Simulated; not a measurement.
# Timings for C3H7AlOSi: PBE and B3LYP

C3H7AlOSi (SMILES C=[CH][Al]([SiH3])[CH]=O) has 13 atoms, and is taken here as neutral and with spin multiplicity 1. A geometry optimisation at the B3LYP-D4/6-31G level (76 basis functions) took 2.9 min, on 1 thread of an Arm Neoverse V2.

Neighbour distances at the start include: Al–Si 2.43 Å, Al–C 1.96 to 1.97 Å, C–O 1.22 Å, C–C 1.37 Å. Geometry optimisations, computed with an electronic-structure code.
- PBE-D4 (def2-SVP, 127 functions): 41 s on 4 threads of an Arm Neoverse V2; energy −724.78999 hartree, dipole 1.74 D
- B3LYP-D4 (6-31G, 76 functions): 2.9 min on 1 thread of an Arm Neoverse V2; energy −725.54562 hartree, dipole 3.69 D

No cost ratio is given, since the runs differ in hardware and settings.

The B3LYP-D4/6-31G run was launched with `dft run input.yaml --threads 1 --pin off --max-ram 2048MiB --backend cpu --events-out ev --progress --plain --runs-dir out`.

Each time is the wall time of a single run on a shared host, where other jobs can slow it. The times of the program are those of a development build of December 2026. Unless noted, its times include a search for a lower state from other starts. The results hold for the settings shown, and need not be converged.
